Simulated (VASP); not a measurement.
# Zr2ZnN2: results and run times by method

The system is a crystal of composition Zr2ZnN2. A run at the r²SCAN level (10 atoms, 10×10×2 k mesh) needed 14 min in VASP, with 4 MPI ranks on an Intel Xeon Platinum 8375C (Ice Lake).

Starting cell: 10 atoms, space group P6_3/mmc, edges of 3.586, 3.586 and 14.766 Å, angles of 90°, 90° and 120°, 16.45 Å³ per atom. Relaxation of cell and atoms, computed with VASP 6.6.1. Settings: plane waves to 520 eV with PAW (N, Zn, Zr_sv); a 10×10×2 k mesh; no spin polarisation. PBE took 8.0 min with 4 MPI ranks on an Intel Xeon Platinum 8488C (Sapphire Rapids). Result: relaxed volume 16.37 Å³/atom, no gap.

Another cell: 10 atoms, space group P6_3/mmc, edges of 3.603, 3.603 and 14.562 Å, angles of 90°, 90° and 120°, 16.37 Å³ per atom. Single point with forces and stress, computed with VASP 6.6.1. Settings: plane waves to 520 eV with PAW (N, Zn, Zr_sv); a 10×10×2 k mesh; no spin polarisation. r²SCAN took 14 min with 4 MPI ranks on an Intel Xeon Platinum 8375C (Ice Lake). Result: no gap, pressure −1.3 GPa, largest force 0.036 eV/Å.

The r²SCAN run was launched with `mpirun -np 4 vasp_std > vasp.out`.

Each time is the wall time of a single run on a shared host, where other jobs can slow it. Results belong to these settings; their convergence is not shown here.
